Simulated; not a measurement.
# CuGaNH4S at 2 levels of theory: results, times and hardware

CuGaNH4S has 8 atoms, and is taken here with a charge of +1 and with spin multiplicity 1. A run at the r²SCAN-D4/def2-SVP level (115 basis functions) finished in 2.3 s, on 2 threads of an Intel Xeon Platinum 8488C (Sapphire Rapids). Every run below took under ten seconds.

Neighbour distances include: Cu–Ga 2.74 Å, Ga–S 2.31 Å, Cu–S 2.34 Å, Ga–N 1.97 Å. Single points, run with an electronic-structure code. Each run used 2 threads of an Intel Xeon Platinum 8488C (Sapphire Rapids).
- r²SCAN-D4 (def2-SVP, 115 functions; no search from other starts): 2.3 s; energy −4019.82725 hartree, HOMO–LUMO gap 2.18 eV
- HF (STO-3G, 54 functions): 6.3 s; energy −3970.33822 hartree

No cost ratio is given, since the runs differ in settings.

The r²SCAN-D4/def2-SVP run was launched with `dft run input.yaml --threads 2 --pin off --max-ram 4350MiB --events-out events.jsonl --progress --plain --runs-dir runs`.

Times are wall-clock times, each measured once on a host shared with other jobs, which makes it rough. The times of the program are those of a development build of December 2026. Unless noted, its times include a search for a lower state from other starts. Results belong to these settings; their convergence is not shown here.
